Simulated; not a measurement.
# Sn3Si5: results and run times by method

Sn3Si5 has 8 atoms, and is taken here as neutral and with spin multiplicity 3, which need not be its ground state. A run at the PBE0-D4/def2-SVP level (168 basis functions) finished in 12 s, on 4 threads of an Intel Xeon Platinum 8488C (Sapphire Rapids). Every run below took under a minute.

Neighbour distances: Sn–Sn 3.11 to 3.46 Å, Sn–Si 2.60 to 3.06 Å, Si–Si 2.32 to 2.61 Å. Single points, computed with an electronic-structure code. Settings: def2-SVP (168 functions); unrestricted; no search from other starts; core potential. Hardware for each run: 4 threads of an Intel Xeon Platinum 8488C (Sapphire Rapids).

| Method | Energy (hartree) | Wall time | Notes |
| --- | --- | --- | --- |
| PBE-D4 | −2089.29339 | 4.6 s | started from an earlier run |
| r²SCAN-D4 | −2090.09553 | 12 s | started from an earlier run |
| PBE0-D4 | −2089.41871 | 12 s |  |

No ratio to PBE-D4 is drawn for r²SCAN-D4 or PBE0-D4, because of different settings or a start from an earlier run.

The PBE0-D4 run was launched with `dft run in.yaml --threads 4 --pin off --events-out ev --progress --plain --max-ram 4787MiB`.

Each time is the wall time of a single run on a host shared with other jobs, which makes it rough. The times of the program are those of a development build of December 2026. The results hold for the settings shown, and need not be converged.
